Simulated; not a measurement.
# How long does MP2 take for Hf6?

Hf6 has 6 atoms, and is taken here as neutral and with spin multiplicity 5, which need not be its ground state. A run at the MP2/def2-TZVP level (240 basis functions) took 65 s, on 4 threads of an Arm Neoverse V1, building on an earlier run. Every run below took under five minutes.

Neighbour distances: Hf–Hf 2.78 to 3.75 Å. Single points, run with an electronic-structure code. Settings: def2-TZVP (240 functions); unrestricted; no search from other starts; core potential; started from an earlier run. Each one ran with 4 threads of an Arm Neoverse V1.

| Method | Energy (hartree) | Correlation energy (hartree) | Wall time | Notes |
| --- | --- | --- | --- | --- |
| PBE-D4 | −288.01848 | – | 19 s |  |
| revPBE-D4 | −288.18580 | – | 20 s |  |
| r²SCAN-D4 | −287.94018 | – | 2.2 min |  |
| PBE0-D4 | −287.73469 | – | 2.1 min |  |
| MP2 | −286.20252 | −1.82942 | 65 s | no frozen orbitals |

No ratio to PBE-D4 is drawn for r²SCAN-D4, PBE0-D4 or MP2, because of a start from an earlier run. ⟨S²⟩ of the unrestricted determinant reaches 9.50, against 6.00 for a pure spin state.

The MP2 run was launched with `dft run in.yaml --threads 4 --pin off --events-out ev --progress --plain --max-ram 4787MiB`.

Times are wall-clock times, each measured once on a shared host, where other jobs can slow it. The times of the program are those of a development build of December 2026. Results belong to these settings; their convergence is not shown here.
